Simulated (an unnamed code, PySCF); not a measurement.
# Timings for WO2Cl2: CCSD(T) and more

WO2Cl2 (SMILES [O]=[W](=[O])([Cl])[Cl]) has 5 atoms, and is taken here as neutral and with spin multiplicity 1. A run at the CCSD(T)/def2-TZVPP level (202 basis functions) took 2.4 min in the unnamed code, on 4 threads of an Arm Neoverse V1.

Neighbour distances: W–Cl 2.25 Å, W–O 1.69 Å. Single points, run with the unnamed code. Settings: core potential. Hardware for each run: 4 threads of an Arm Neoverse V1.

| Method | Basis | Energy (hartree) | Correlation energy (hartree) | HOMO–LUMO gap (eV) | Dipole (D) | Wall time | Notes |
| --- | --- | --- | --- | --- | --- | --- | --- |
| BLYP-D4 | def2-TZVPP (202 functions) | −1138.28142 | – | 4.12 | – | 2.2 s |  |
| revPBE-D4 | def2-TZVPP (202 functions) | −1138.16769 | – | 4.16 | – | 2.2 s |  |
| B97M-V | def2-TZVPP (202 functions) | −1138.00009 | – | 4.69 | – | 9.0 s |  |
| r²SCAN-D4 | def2-TZVPP (202 functions) | −1138.20041 | – | 4.56 | 1.87 | 5.5 s | also forces |
| BHLYP-D4 | def2-TZVPP (202 functions) | −1138.04983 | – | 8.79 | – | 3.1 s |  |
| HSE06-D4 | def2-TZVPP (202 functions) | −1137.78556 | – | 5.66 | – | 3.1 s |  |
| PBE0-D4 | def2-TZVPP (202 functions) | −1137.80745 | – | 6.44 | – | 3.1 s |  |
| PBE-QIDH | def2-TZVPP (202 functions) | −1137.52075 | – | – | – | 6.0 s | 12 frozen orbitals |
| MP2 | def2-QZVPP (335 functions) | −1136.93615 | −1.51174 | – | – | 12 s | 12 frozen orbitals |
| RPA@PBE | def2-TZVPP (202 functions) | −1137.27371 | −1.97144 | – | – | 5.5 s | 12 frozen orbitals |
| CCSD(T) | def2-TZVPP (202 functions) | −1136.79457 | −1.40366 | – | – | 2.4 min | 12 frozen orbitals |

At the same numerical settings on the same kind of machine, PBE-QIDH/def2-TZVPP took about 2.8 times as long as BLYP-D4/def2-TZVPP, RPA@PBE/def2-TZVPP about 2.6 times and CCSD(T)/def2-TZVPP about 66 times. No ratio to BLYP-D4/def2-TZVPP is drawn for r²SCAN-D4/def2-TZVPP or MP2/def2-QZVPP, since the runs differ in settings.

Neighbour distances: W–Cl 2.25 Å, W–O 1.69 Å. Single points, run with PySCF 2.14.0. Settings: density fitting; core potential. Hardware for each run: 2 threads of an AMD EPYC (Zen 3).

| Method | Basis | Energy (hartree) | Correlation energy (hartree) | HOMO–LUMO gap (eV) | Dipole (D) | Notes |
| --- | --- | --- | --- | --- | --- | --- |
| PBE-D4 | def2-TZVPP (202 functions) | −1137.82099 | – | 4.14 | 1.82 |  |
| r²SCAN-D4 | def2-TZVPP (202 functions) | −1138.20050 | – | 4.56 | 1.87 |  |
| B3LYP-D4 | def2-TZVPP (202 functions) | −1138.33531 | – | 5.95 | 1.99 |  |
| PBE-QIDH | def2-TZVPP (202 functions) | −1137.52067 | – | – | – | 12 frozen orbitals |
| MP2 | def2-QZVPP (335 functions) | −1136.93571 | −1.51144 | – | – | 12 frozen orbitals |
| CCSD(T) | def2-SVP (96 functions) | −1135.88547 | −1.04330 | – | – | 12 frozen orbitals |

The CCSD(T)/def2-TZVPP run was launched with `dft run in.yaml --threads 4 --pin off --events-out ev --progress --plain --max-ram 10444MiB`.

Times are wall-clock times, each measured once on a shared host, where other jobs can slow it. The unnamed code was a development build of December 2026, and later builds may differ in speed. Unless noted, its times include a search for a lower state from other starts. The results hold for the settings shown, and need not be converged.
